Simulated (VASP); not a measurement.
# What PBEsol and HSE06 cost for Cd3Zn13Se16

The system is a periodic cell of composition Cd3Zn13Se16. A run at the HSE06 level (64 atoms, 1×1×1 k mesh) took 20 min in VASP, on one NVIDIA H100 GPU and 1 MPI rank on an AMD EPYC 7R13 (Zen 3).

Cell: 64 atoms, space group P1, edges of 11.433 Å, angles of 90°, 23.35 Å³ per atom. Single points with forces and stress, run with VASP 6.6.1. Settings: plane waves to 520 eV with PAW (Cd, Se, Zn); no spin polarisation. Each run used one NVIDIA H100 GPU and 1 MPI rank on an AMD EPYC 7R13 (Zen 3).
- PBEsol (1×1×1 shifted mesh; symmetry off): 3.6 min; gap 2.17 eV, pressure 0.3 GPa, largest force 0.073 eV/Å
- HSE06 (1×1×1 mesh; PRECFOCK = Fast; also fields on a grid): 20 min; gap 2.25 eV, pressure 2.5 GPa, largest force 0.080 eV/Å

No ratio is drawn from the two times, since the runs differ in settings. The time of HSE06 includes a first step with PBE, which took 2.5 min.

Each step of the HSE06 run was launched with `mpirun -np 1 vasp_gam > vasp.out`.

Each time is the wall time of a single run on a host shared with other jobs, which makes it rough. Other jobs may have used the GPU too. Gaps are read on the k mesh, which can miss the band edges. Results belong to these settings; their convergence is not shown here.
